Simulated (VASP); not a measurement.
# How long does r²SCAN take for PuPb3?

The system is a crystal of composition PuPb3. A run at the r²SCAN level (4 atoms, 5×5×5 k mesh) finished in 8.8 min in VASP, with 1 MPI rank on an Intel Xeon 6975P-C (Granite Rapids). Every run below took under ten minutes.

Cell: 4 atoms, space group Pm-3m, edges of 4.933 Å, angles of 90°, 30.01 Å³ per atom. Single points with populations, computed with VASP 6.6.1. Settings: plane waves to 500 eV with PAW (Pb_d, Pu); an 8×8×8 k mesh; spin-polarised.

| Method | Gap (eV) | Pressure (GPa) | Net moment (μB) | Wall time | Hardware |
| --- | --- | --- | --- | --- | --- |
| LDA | none | −6.3 | 5.71 | 4.1 min | 1 MPI rank, Intel Xeon Platinum 8559C (Emerald Rapids) |
| PBE | none | −1.3 | 5.77 | 5.2 min | 1 MPI rank, Intel Xeon 6975P-C (Granite Rapids) |

No ratio is drawn from the two times, since the runs differ in hardware.

Another cell: 4 atoms, space group Pm-3m, edges of 4.831 Å, angles of 90°, 28.18 Å³ per atom. Single point, computed with VASP 6.6.1. Settings: plane waves to 800 eV with PAW (Pb_d, Pu); a 5×5×5 k mesh; no spin polarisation. r²SCAN took 8.8 min with 1 MPI rank on an Intel Xeon 6975P-C (Granite Rapids). Result: no gap, pressure −0.7 GPa.

The time of r²SCAN includes a first step with PBE, which took 5.4 min.

Each step of the r²SCAN run was launched with `mpirun -np 1 vasp_std > vasp.out`.

Each time is the wall time of a single run on a host shared with other jobs, which makes it rough. Some runs may not have reached the lowest state. Results belong to these settings; their convergence is not shown here.
